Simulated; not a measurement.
# How long does CCSD(T) take for CF?

CF has 2 atoms, and is taken here with a charge of +1 and with spin multiplicity 5, which need not be its ground state. A run at the CCSD(T)/def2-QZVPP level (114 basis functions) finished in 2.6 s, on one NVIDIA H100 GPU and 2 threads of an AMD EPYC 7R13 (Zen 3). Every run below took under a minute.

Neighbour distances: C–F 1.32 Å. Single points, run with an electronic-structure code.

| Method | Basis | Energy (hartree) | Correlation energy (hartree) | Wall time | Hardware | Notes |
| --- | --- | --- | --- | --- | --- | --- |
| PBE | cc-pVDZ (28 functions) | −136.88068 | – | 0.40 s | 1 thread, AMD EPYC 7R13 (Zen 3) | unrestricted |
| r²SCAN | cc-pVDZ (28 functions) | −136.98430 | – | 0.64 s | 1 thread, AMD EPYC 7R13 (Zen 3) | unrestricted |
| HF | cc-pVDZ (28 functions) | −136.54780 | – | 0.15 s | 1 thread, AMD EPYC 7R13 (Zen 3) | unrestricted |
| B3LYP | cc-pVDZ (28 functions) | −137.02152 | – | 0.38 s | 1 thread, AMD EPYC 7R13 (Zen 3) | unrestricted |
| PBE0 | cc-pVDZ (28 functions) | −136.89698 | – | 0.37 s | 1 thread, AMD EPYC 7R13 (Zen 3) | unrestricted |
| ωB97M-V | cc-pVDZ (28 functions) | −136.98717 | – | 1.1 s | 1 thread, AMD EPYC 7R13 (Zen 3) | unrestricted |
| B2PLYP | cc-pVDZ (28 functions) | −136.92462 | – | 0.43 s | 1 thread, AMD EPYC 7R13 (Zen 3) | 2 frozen orbitals; unrestricted |
| MP2 | 6-31G (18 functions) | −136.60016 | −0.09804 | 0.12 s | 1 thread, Arm Neoverse V1 | no frozen orbitals; restricted open-shell |
| RPA@PBE | cc-pVDZ (28 functions) | −136.84753 | −0.31125 | 0.49 s | 1 thread, AMD EPYC 7R13 (Zen 3) | 2 frozen orbitals; unrestricted |
| CCSD(T) | cc-pVDZ (28 functions) | −136.73869 | −0.19089 | 0.58 s | 1 thread, AMD EPYC 7R13 (Zen 3) | 2 frozen orbitals; unrestricted |
| CCSD(T) | def2-QZVPP (114 functions) | −136.88756 | −0.27945 | 2.6 s | 1 × NVIDIA H100 + 2 threads, AMD EPYC 7R13 (Zen 3) | 2 frozen orbitals; unrestricted |
| CCSDT(Q) | cc-pVDZ (28 functions) | −136.73918 | −0.19138 | 4.4 s | 1 thread, AMD EPYC 7R13 (Zen 3) | 2 frozen orbitals; unrestricted |
| CCSDTQ | cc-pVDZ (28 functions) | −136.73918 | −0.19138 | 23 s | 1 × NVIDIA H100 + 2 threads, AMD EPYC 7R13 (Zen 3) | 2 frozen orbitals; unrestricted |
| full CI | 6-31G (18 functions) | −136.61106 | – | 20 s | 1 thread, Arm Neoverse V1 | 2 frozen orbitals; restricted open-shell |

No ratio to PBE/cc-pVDZ is drawn for the higher levels, because of different hardware or settings or searches for a lower state. CCSDTQ/cc-pVDZ lies 0.49 millihartree below CCSD(T)/cc-pVDZ.

The CCSD(T)/def2-QZVPP run was launched with `dft run in.yaml --threads 2 --pin off --events-out ev --progress --plain --max-ram 24576MiB --backend cuda --devices 0, --max-vram 18GiB`.

Times are wall-clock times, each measured once on a host shared with other jobs, which makes it rough. Other jobs may have used the GPU too. The times of the program are those of a development build of December 2026. Unless noted, its times include a search for a lower state from other starts. Results belong to these settings; their convergence is not shown here.
